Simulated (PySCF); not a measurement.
# Timings for C10H14O3S: KT3 and PBE0

C10H14O3S (SMILES Cc1ccc(S(=O)(=O)OC(C)C)cc1) has 28 atoms, and is taken here as neutral and with spin multiplicity 1. An NMR calculation at the PBE0/pcSseg-2 level (707 basis functions) needed 72 s in PySCF, on 2 threads of an Intel Xeon at 2.6 GHz. Every run below took under five minutes.

Neighbour distances include: S–O 1.44 to 1.62 Å, C–S 1.77 Å, C–O 1.45 Å, C–C 1.39 to 1.51 Å. NMR calculations, computed with PySCF 2.14.0 (with in-house routines). Settings: pcSseg-2 (707 functions); density fitting. Each run used 2 threads of an Intel Xeon at 2.6 GHz.
- KT3: 44 s; mean C shielding 88.2 ppm, mean H shielding 27.94 ppm, HOMO–LUMO gap 4.47 eV
- PBE0: 72 s; mean C shielding 83.8 ppm, mean H shielding 27.75 ppm, HOMO–LUMO gap 6.33 eV

No ratio is drawn from the two times, since the runs differ in settings.

Each time is the wall time of a single run on a host shared with other jobs, which makes it rough. The results hold for the settings shown, and need not be converged.
